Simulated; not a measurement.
# What PBEsol and r²SCAN cost for BrF5

The system is a crystal of composition BrF5. A relaxation of cell and atoms at the r²SCAN+rVV10 level (6 atoms, 12×12×4 k mesh) finished in 30 s, on 2 threads of an Intel Xeon 6975P-C (Granite Rapids).

Starting cell: 6 atoms, space group P6/mmm, edges of 3.926, 3.926 and 6.000 Å, angles of 90°, 90° and 120°, 13.35 Å³ per atom. Relaxation of cell and atoms, computed with an electronic-structure code. Further output: fields on a grid. Settings: plane waves to 500 eV with PAW; a 12×12×4 k mesh; no spin polarisation. r²SCAN+rVV10 took 30 s on 2 threads of an Intel Xeon 6975P-C (Granite Rapids). Result: relaxed volume 12.05 Å³/atom, no gap.

Starting cell: 6 atoms, space group P1, edges of 3.913, 3.961 and 6.062 Å, angles of 90.1°, 88.9° and 119.7°, 13.60 Å³ per atom. Relaxation of cell and atoms, run with an electronic-structure code. Settings: plane waves to 420 eV with PAW; a 6×6×4 k mesh; no spin polarisation. PBEsol took 6.0 min on 2 threads of an Intel Xeon 6975P-C (Granite Rapids). Result: relaxed volume 15.88 Å³/atom, no gap.

The r²SCAN+rVV10 run was launched with `dft run input.yaml --threads 2 --pin off --max-ram 2211MiB --backend cpu --events-out ev --progress --plain --runs-dir out`.

Each time is the wall time of a single run on a shared host, where other jobs can slow it. The program was a development build of December 2026, and later builds may differ in speed. The results hold for the settings shown, and need not be converged.
